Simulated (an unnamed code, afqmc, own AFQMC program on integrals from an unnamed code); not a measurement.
# HfS at 11 levels of theory: results, times and hardware

HfS has 2 atoms, and is taken here with a charge of +1 and with spin multiplicity 2. A run at the CCSD(T)/def2-QZVPP level (151 basis functions) took 30 s in the unnamed code, on one NVIDIA H100 GPU and 1 thread of an AMD EPYC 7R13 (Zen 3).

Neighbour distances: Hf–S 2.16 Å. Single points, computed with the unnamed code. Settings: unrestricted; core potential.

| Method | Basis | Energy (hartree) | Correlation energy (hartree) | Wall time | Hardware | Notes |
| --- | --- | --- | --- | --- | --- | --- |
| PBE | def2-SVP (50 functions) | −445.62832 | – | 6.0 s | 1 thread, AMD EPYC 7R13 (Zen 3) |  |
| r²SCAN | def2-SVP (50 functions) | −445.76369 | – | 10 s | 1 thread, AMD EPYC 7R13 (Zen 3) |  |
| HF | def2-SVP (50 functions) | −444.60195 | – | 2.9 s | 1 thread, AMD EPYC 7R13 (Zen 3) |  |
| B3LYP | def2-SVP (50 functions) | −445.80637 | – | 2.4 s | 1 thread, AMD EPYC 7R13 (Zen 3) |  |
| PBE0 | def2-SVP (50 functions) | −445.61864 | – | 2.7 s | 1 thread, AMD EPYC 7R13 (Zen 3) |  |
| ωB97M-V | def2-SVP (50 functions) | −445.66581 | – | 15 s | 1 thread, AMD EPYC 7R13 (Zen 3) |  |
| B2PLYP | def2-SVP (50 functions) | −445.47085 | – | 3.5 s | 1 thread, AMD EPYC 7R13 (Zen 3) | 9 frozen orbitals |
| RPA@PBE | def2-SVP (50 functions) | −444.91276 | −0.33499 | 8.5 s | 1 thread, AMD EPYC 7R13 (Zen 3) | 9 frozen orbitals |
| CCSD(T) | def2-SVP (50 functions) | −444.82006 | −0.21811 | 25 s | 1 thread, AMD EPYC 7R13 (Zen 3) | 9 frozen orbitals |
| CCSD(T) | def2-QZVPP (151 functions) | −445.05196 | −0.28777 | 30 s | 1 × NVIDIA H100 + 1 thread, AMD EPYC 7R13 (Zen 3) | 9 frozen orbitals |
| CCSDT(Q) | def2-SVP (50 functions) | −444.82184 | −0.21989 | 49 s | 1 thread, AMD EPYC 7R13 (Zen 3) | 9 frozen orbitals |

No ratio to PBE/def2-SVP is drawn for the higher levels, because of different hardware or settings or searches for a lower state. CCSDT(Q)/def2-SVP lies 1.78 millihartree below CCSD(T)/def2-SVP. The T1 diagnostic reaches 0.047, so coupled cluster is less dependable here than usual.

The geometry is the same as above. Single point, computed with afqmc (an in-house AFQMC program). Settings: def2-SVP (50 functions); unrestricted; 9 correlated electrons; integrals made beforehand; AFQMC/HF (phaseless, with the HF trial state; statistical error 1.08 millihartree). Result: energy −444.82150 hartree.

The CCSD(T)/def2-QZVPP run was launched with `dft run in.yaml --threads 1 --pin off --events-out ev --progress --plain --max-ram 24576MiB --backend cuda --devices 0, --max-vram 18GiB`.

Each time is the wall time of a single run on a host shared with other jobs, which makes it rough. Other jobs may have used the GPU too. The times of the unnamed code are those of a development build of December 2026. Unless noted, its times include a search for a lower state from other starts. Results belong to these settings; their convergence is not shown here.
